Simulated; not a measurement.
# C2H6F at 7 levels of theory: results, times and hardware

C2H6F (SMILES F.[CH2]C) has 9 atoms, and is taken here as neutral and with spin multiplicity 2. A geometry optimisation at the MP2/def2-TZVPP level (177 basis functions) finished in 3.1 min, on 2 threads of an Intel Xeon at 2.5 GHz (Skylake/Cascade Lake). Every run below took under five minutes.

Neighbour distances at the start: C–C 1.49 Å, F–H 0.95 Å, C–H 1.10 to 1.12 Å. No bond of normal length joins HF and C2H5, which come within 1.90 Å. Geometry optimisations, computed with an electronic-structure code. Settings: unrestricted.

| Method | Basis | Energy (hartree) | Dipole (D) | Wall time | Hardware | Notes |
| --- | --- | --- | --- | --- | --- | --- |
| PBE-D4 | def2-SVP (72 functions) | −179.24502 | 2.51 | 50 s | 2 threads, Intel Xeon at 2.5 GHz (Skylake/Cascade Lake) |  |
| r²SCAN-D4 | def2-TZVPP (177 functions) | −179.59231 | 2.87 | 64 s | 4 threads, Intel Xeon at 2.5 GHz (Skylake/Cascade Lake) |  |
| HF | 6-31G* (57 functions) | −178.60451 | 2.50 | 27 s | 2 threads, Intel Xeon at 2.5 GHz (Skylake/Cascade Lake) |  |
| B3LYP-D4 | def2-TZVPP (177 functions) | −179.69953 | 2.92 | 60 s | 4 threads, Intel Xeon at 2.5 GHz (Skylake/Cascade Lake) |  |
| PBE0-D4 | def2-TZVPP (177 functions) | −179.48869 | 2.91 | 1.7 min | 2 threads, Intel Xeon at 2.5 GHz (Skylake/Cascade Lake) |  |
| B2PLYP | def2-TZVPP (177 functions) | −179.54907 | – | 4.5 min | 4 threads, Intel Xeon at 2.5 GHz (Skylake/Cascade Lake) | 3 frozen orbitals |

No ratio to PBE-D4/def2-SVP is drawn for the higher levels, since the runs differ in hardware or settings.

Neighbour distances at the start: C–C 1.48 Å, F–H 0.93 Å, C–H 1.08 to 1.10 Å. No bond of normal length joins HF and C2H5, which come within 1.98 Å. Geometry optimisation, computed with an electronic-structure code. Settings: def2-TZVPP (177 functions); unrestricted. MP2 (3 frozen orbitals) took 3.1 min on 2 threads of an Intel Xeon at 2.5 GHz (Skylake/Cascade Lake). Result: energy −179.30242 hartree, correlation energy −0.60430 hartree.

The MP2/def2-TZVPP run was launched with `dft run input.yaml --threads 2 --pin off --max-ram 5120MiB --backend cpu --events-out ev --progress --plain --runs-dir out`.

Each time is the wall time of a single run on a shared host, where other jobs can slow it. The program was a development build of December 2026, and later builds may differ in speed. Unless noted, its times include a search for a lower state from other starts. The results hold for the settings shown, and need not be converged.
